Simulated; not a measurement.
The cost of calculations on C2H7NS

C2H7NS (SMILES NCCS) has 11 atoms, and is taken here as neutral and with spin multiplicity 1. A run at the CCSD(T)/def2-TZVPP level (233 basis functions) needed 4.6 min, on 2 threads of an AMD EPYC 7B13 (Zen 3). Every run below took under five minutes.

Neighbour distances include: C–S 1.81 Å, C–N 1.45 Å, C–C 1.52 Å, S–H 1.34 Å. Single points, run with an electronic-structure code. Each one ran with 2 threads of an AMD EPYC 7B13 (Zen 3).

Method     Basis                       Energy (hartree)  Correlation energy (hartree)  HOMO–LUMO gap (eV)  Dipole (D)  Wall time  Notes
LDA        def2-TZVPP (233 functions)  −530.84591        –                             4.90                –           1.5 s
revPBE-D4  def2-TZVPP (233 functions)  −533.34042        –                             5.00                –           2.4 s
B97M-V     def2-TZVPP (233 functions)  −533.31954        –                             5.62                –           9.0 s
r²SCAN-D4  def2-TZVPP (233 functions)  −533.32133        –                             5.65                2.08        5.5 s      also forces
BHLYP-D4   def2-TZVPP (233 functions)  −533.34967        –                             9.29                –           3.3 s
HSE06-D4   def2-TZVPP (233 functions)  −533.11977        –                             6.51                –           3.4 s
PBE0-D4    def2-TZVPP (233 functions)  −533.13569        –                             7.30                –           3.3 s
B2PLYP     def2-TZVPP (233 functions)  −533.18018        –                             –                   –           6.5 s      8 frozen orbitals
MP2        def2-QZVPP (451 functions)  −532.66862        −0.80127                      –                   –           24 s       8 frozen orbitals
RPA@PBE    def2-TZVPP (233 functions)  −533.05300        −1.24596                      –                   –           6.5 s      8 frozen orbitals
CCSD(T)    def2-TZVPP (233 functions)  −532.67590        −0.82656                      –                   –           4.6 min    8 frozen orbitals

With matching settings and hardware, B2PLYP/def2-TZVPP took about 4.3 times as long as LDA/def2-TZVPP, RPA@PBE/def2-TZVPP about 4.3 times and CCSD(T)/def2-TZVPP about 180 times. No ratio to LDA/def2-TZVPP is drawn for r²SCAN-D4/def2-TZVPP or MP2/def2-QZVPP, since the runs differ in settings.

Neighbour distances at the start include: C–S 1.79 Å, C–N 1.42 Å, C–C 1.51 Å, S–H 1.42 Å. Geometry optimisations, computed with an electronic-structure code. Settings: def2-SVP (95 functions).

Method     Energy (hartree)  Dipole (D)  Wall time  Hardware
PBE-D4     −532.78836        1.97        7.5 s      2 threads, AMD EPYC 7B13 (Zen 3)
r²SCAN-D4  −533.02588        2.15        26 s       2 threads, Arm Neoverse V2
PBE0-D4    −532.84302        2.10        18 s       2 threads, Arm Neoverse V1

No ratio to PBE-D4 is drawn for r²SCAN-D4 or PBE0-D4, since the runs differ in hardware and settings.

The CCSD(T)/def2-TZVPP run was launched with:
    dft run in.yaml --threads 2 --pin off --events-out ev --progress --plain --max-ram 4352MiB

Times are wall-clock times, each measured once on a shared host, where other jobs can slow it. The times of the program are those of a development build of December 2026. Unless noted, its times include a search for a lower state from other starts. Results belong to these settings; their convergence is not shown here.
